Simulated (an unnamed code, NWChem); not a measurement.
# C3H3F3: results and run times by method

C3H3F3 has 9 atoms, and is taken here with a charge of −1 and with spin multiplicity 2. A run at the B97/def2-mTZVPP level (144 basis functions) needed 2.7 s in the unnamed code, on 4 threads of an Intel Xeon Platinum 8488C (Sapphire Rapids).

Neighbour distances: C–F 1.31 to 1.39 Å, C–C 1.32 to 1.48 Å, C–H 1.08 to 1.09 Å. Single point, computed with the unnamed code. Settings: def2-mTZVPP (144 functions); restricted open-shell; no search from other starts. B97 took 2.7 s on 4 threads of an Intel Xeon Platinum 8488C (Sapphire Rapids). Result: energy −415.55872 hartree.

Neighbour distances: C–F 1.31 to 1.39 Å, C–C 1.32 to 1.48 Å, C–H 1.08 to 1.09 Å. Single point, run with NWChem 7.3.0. Settings: 2ZaPa-NR (126 functions); unrestricted; revPBE-D3(BJ). Result: energy −415.59671 hartree.

The highest filled level lies above zero in at least one run, where the extra charge is then held only by the finite basis.

The B97/def2-mTZVPP run was launched with `dft run in.yaml --threads 4 --pin off --events-out ev --progress --plain --max-ram 10444MiB`.

Each time is the wall time of a single run on a host shared with other jobs, which makes it rough. The times of the unnamed code are those of a development build of December 2026. The results hold for the settings shown, and need not be converged.
